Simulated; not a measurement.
# How long does r²SCAN take for C2H5NOSi?

C2H5NOSi has 10 atoms, and is taken here with a charge of +1 and with spin multiplicity 2. A run at the r²SCAN/def2-SVPD level (147 basis functions) took 21 s, on 4 threads of an Arm Neoverse V2. Every run below took under a minute.

Neighbour distances include: Si–C 1.90 Å, C–O 1.17 Å, C–N 1.20 to 1.43 Å, Si–H 1.48 to 1.49 Å. Single point, run with an electronic-structure code. Settings: STO-3G (34 functions); unrestricted. PBE0-DH (9 frozen orbitals) took 1.9 s on 4 threads of an Arm Neoverse V2. Result: energy −491.89308 hartree.

Another geometry was used too. Neighbour distances include: Si–C 1.88 Å, C–O 1.16 Å, C–N 1.21 to 1.47 Å, Si–H 1.46 to 1.53 Å. The geometry need not be a minimum. Single point with forces, computed with an electronic-structure code. Settings: def2-SVPD (147 functions); unrestricted. r²SCAN took 21 s on 4 threads of an Arm Neoverse V2. Result: energy −497.93861 hartree.

The r²SCAN/def2-SVPD run was launched with `dft run in.yaml --threads 4 --pin off --events-out ev --progress --plain --max-ram 10444MiB`.

Each time is the wall time of a single run on a shared host, where other jobs can slow it. The program was a development build of December 2026, and later builds may differ in speed. Unless noted, its times include a search for a lower state from other starts. Results belong to these settings; their convergence is not shown here.
